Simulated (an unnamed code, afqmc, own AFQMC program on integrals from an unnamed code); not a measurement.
# HfH: results and run times by method

HfH has 2 atoms, and is taken here with a charge of +1 and with spin multiplicity 5, which need not be its ground state. A run at the CCSDT(Q)/def2-TZVPP level (70 basis functions) took 44 s in the unnamed code, on 1 thread of an AMD EPYC 7R13 (Zen 3).

Neighbour distances: Hf–H 1.86 Å. Single points, computed with the unnamed code. Settings: unrestricted; core potential.

| Method | Basis | Energy (hartree) | Correlation energy (hartree) | Wall time | Hardware | Notes |
| --- | --- | --- | --- | --- | --- | --- |
| LDA | def2-TZVPP (70 functions) | −47.93660 | – | 3.4 s | 1 thread, AMD EPYC 7R13 (Zen 3) |  |
| PBE | def2-TZVPP (70 functions) | −48.10516 | – | 9.0 s | 1 thread, AMD EPYC 7R13 (Zen 3) |  |
| r²SCAN | def2-TZVPP (70 functions) | −48.11813 | – | 19 s | 1 thread, AMD EPYC 7R13 (Zen 3) |  |
| HF | def2-TZVPP (70 functions) | −47.63689 | – | 1.6 s | 1 thread, AMD EPYC 7R13 (Zen 3) |  |
| B3LYP | def2-TZVPP (70 functions) | −48.10404 | – | 4.3 s | 1 thread, AMD EPYC 7R13 (Zen 3) |  |
| PBE0 | def2-TZVPP (70 functions) | −48.08116 | – | 4.3 s | 1 thread, AMD EPYC 7R13 (Zen 3) |  |
| ωB97M-V | def2-TZVPP (70 functions) | −48.00048 | – | 17 s | 1 thread, AMD EPYC 7R13 (Zen 3) |  |
| B2PLYP | def2-TZVPP (70 functions) | −47.91679 | – | 6.0 s | 1 thread, AMD EPYC 7R13 (Zen 3) | 4 frozen orbitals |
| MP2 | def2-TZVP (46 functions) | −47.80896 | −0.17461 | 1.4 s | 1 thread, Arm Neoverse V1 | no frozen orbitals; also forces |
| RPA@PBE | def2-TZVPP (70 functions) | −47.72951 | −0.10365 | 16 s | 1 thread, AMD EPYC 7R13 (Zen 3) | 4 frozen orbitals |
| CCSD(T) | def2-TZVPP (70 functions) | −47.66134 | −0.02445 | 13 s | 1 thread, AMD EPYC 7R13 (Zen 3) | 4 frozen orbitals |
| CCSD(T) | def2-QZVPP (111 functions) | −47.66411 | −0.02588 | 29 s | 1 × NVIDIA H100 + 1 thread, AMD EPYC 7R13 (Zen 3) | 4 frozen orbitals |
| CCSDT(Q) | def2-TZVPP (70 functions) | −47.66156 | −0.02467 | 44 s | 1 thread, AMD EPYC 7R13 (Zen 3) | 4 frozen orbitals |

No ratio to PBE/def2-TZVPP is drawn for the higher levels, because of different hardware or settings or searches for a lower state. CCSDT(Q)/def2-TZVPP lies 0.22 millihartree below CCSD(T)/def2-TZVPP. The T1 diagnostic reaches 0.054, so coupled cluster is less dependable here than usual.

The geometry is the same as above. Single point, run with afqmc (an in-house AFQMC program). Settings: def2-TZVPP (70 functions); unrestricted; 4 correlated electrons; integrals made beforehand. AFQMC/HF (phaseless, with the HF trial state; statistical error 0.28 millihartree) result: energy −47.65922 hartree.

The CCSDT(Q)/def2-TZVPP run was launched with `dft run in.yaml --threads 1 --pin off --events-out ev --progress --plain --max-ram 4096MiB --backend cpu`.

Times are wall-clock times, each measured once on a host shared with other jobs, which makes it rough. Other jobs may have used the GPU too. The unnamed code was a development build of December 2026, and later builds may differ in speed. Unless noted, its times include a search for a lower state from other starts. Results belong to these settings; their convergence is not shown here.
